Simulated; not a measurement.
# C2H8AuP at 3 levels of theory: results, times and hardware

C2H8AuP has 12 atoms, and is taken here with a charge of −1 and with spin multiplicity 2. A run at the PBE0-D4/def2-TZVPD level (232 basis functions) needed 19 s, on 4 threads of an Arm Neoverse V2, building on an earlier run.

Neighbour distances include: Au–P 2.34 Å, C–P 1.84 Å, Au–H 1.61 Å, P–H 1.42 Å. Single points, computed with an electronic-structure code. Settings: def2-TZVPD (232 functions); unrestricted; no search from other starts; core potential; started from an earlier run. Each run used 4 threads of an Arm Neoverse V2.

| Method | Energy (hartree) | Wall time |
| --- | --- | --- |
| PBE-D4 | −557.95476 | 10 s |
| r²SCAN-D4 | −558.16185 | 33 s |
| PBE0-D4 | −557.94785 | 19 s |

No ratio to PBE-D4 is drawn for r²SCAN-D4 or PBE0-D4, because of a start from an earlier run. The highest filled level lies above zero in at least one run, where the extra charge is then held only by the finite basis.

The PBE0-D4 run was launched with `dft run in.yaml --threads 4 --pin off --events-out ev --progress --plain --max-ram 3916MiB`.

Times are wall-clock times, each measured once on a host shared with other jobs, which makes it rough. The program was a development build of December 2026, and later builds may differ in speed. The results hold for the settings shown, and need not be converged.
